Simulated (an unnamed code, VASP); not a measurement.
# How long does r²SCAN take for NaTaI6?

The system is a crystal of composition NaTaI6. A relaxation of cell and atoms at the r²SCAN+rVV10 level (8 atoms, 4×4×4 k mesh) needed 2.3 min in the unnamed code, on 4 threads of an Arm Neoverse V2.

Starting cell: 8 atoms, space group R-3m, edges of 8.274 Å, angles of 111°, 51.18 Å³ per atom. Relaxation of cell and atoms, run with the unnamed code. Settings: plane waves to 500 eV with PAW; a 4×4×4 k mesh; no spin polarisation. r²SCAN+rVV10 took 2.3 min on 4 threads of an Arm Neoverse V2. Result: relaxed volume 49.55 Å³/atom, gap 1.34 eV.

The cell is the same as at the start above. Single point with forces and stress, computed with VASP 6.6.1. Settings: plane waves to 500 eV with PAW (I, Na_pv, Ta_pv); a 4×4×4 k mesh; no spin polarisation; PBEsol. Result: gap 1.10 eV, pressure 0.0 GPa, largest force 0.015 eV/Å.

The r²SCAN+rVV10 run was launched with `dft run input.yaml --threads 4 --pin off --max-ram 4608MiB --backend cpu --events-out ev --progress --plain --runs-dir out`.

Each time is the wall time of a single run on a shared host, where other jobs can slow it. The times of the unnamed code are those of a development build of December 2026. Gaps are read on the k mesh, which can miss the band edges. Results belong to these settings; their convergence is not shown here.
